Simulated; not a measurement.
How long does PBE0 take for C3H3LiO?

C3H3LiO has 8 atoms, and is taken here as neutral and with spin multiplicity 3, which need not be its ground state. A run at the PBE0/def2-TZVPD level (195 basis functions) took 29 s, on 2 threads of an Intel Xeon at 2.5 GHz (Skylake/Cascade Lake).

Neighbour distances include: C–O 1.25 Å, C–C 1.25 to 1.47 Å, Li–O 1.84 Å, Li–C 1.90 to 2.29 Å. Single point, computed with an electronic-structure code. Settings: def2-TZVPD (195 functions); unrestricted. PBE0 took 29 s on 2 threads of an Intel Xeon at 2.5 GHz (Skylake/Cascade Lake). Result: energy −198.56271 hartree.

Another geometry was used too. Neighbour distances include: C–O 1.24 Å, C–C 1.26 to 1.47 Å, Li–O 1.90 Å, Li–C 1.90 to 2.22 Å. Single point, computed with an electronic-structure code. Settings: def2-SVP (80 functions); unrestricted; no search from other starts. r²SCAN-D4 took 3.6 s on 2 threads of an Intel Xeon at 2.5 GHz (Skylake/Cascade Lake). Result: energy −198.47640 hartree.

The PBE0/def2-TZVPD run was launched with:
    dft run input.yaml --threads 2 --pin off --max-ram 4350MiB --events-out events.jsonl --progress --plain --runs-dir runs

Times are wall-clock times, each measured once on a shared host, where other jobs can slow it. The times of the program are those of a development build of December 2026. Unless noted, its times include a search for a lower state from other starts. The results hold for the settings shown, and need not be converged.
